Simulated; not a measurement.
# Timings for Al47SnHO72: PBEsol and HSE06

The system is a supercell of composition Al47SnHO72. A run at the HSE06 level (121 atoms, 1×1×1 shifted k mesh) finished in 23 s, on one NVIDIA GB200 GPU and 8 threads of an Arm Neoverse V2.

Cell: 121 atoms, edges of 9.548, 9.548 and 13.014 Å, angles of 90°, 90° and 120°, 8.49 Å³ per atom. Single point with forces, populations and analysis of states, computed with an electronic-structure code. Settings: plane waves to 420 eV with PAW; a 1×1×1 shifted k mesh; no spin polarisation; symmetry off. HSE06 took 23 s on one NVIDIA GB200 GPU and 8 threads of an Arm Neoverse V2. Result: gap 4.29 eV, largest force 0.274 eV/Å.

Starting cell: 121 atoms, edges of 9.548, 9.548 and 13.014 Å, angles of 90°, 90° and 120°, 8.49 Å³ per atom. Its atoms' positions may differ from those above. Relaxation of the atoms, run with an electronic-structure code. Further output: populations. Settings: plane waves to 420 eV with PAW; a 1×1×1 shifted k mesh; no spin polarisation; symmetry off. PBEsol took 11 s on one NVIDIA GB200 GPU and 8 threads of an Arm Neoverse V2. Result: gap 2.62 eV.

The HSE06 run was launched with `dft run in.yaml --threads 8 --pin off --max-ram 118750MiB --runs-dir r --events-out ev --progress --plain --backend cuda --devices 0, --max-vram 170GiB`.

Each time is the wall time of a single run on a host shared with other jobs, which makes it rough. Other jobs may have used the GPU too. The times of the program are those of a development build of December 2026. Gaps lie between the cell's highest filled and lowest empty level on the k mesh. The 1×1×1 mesh is coarse, and a denser one would cost more. Results belong to these settings; their convergence is not shown here.
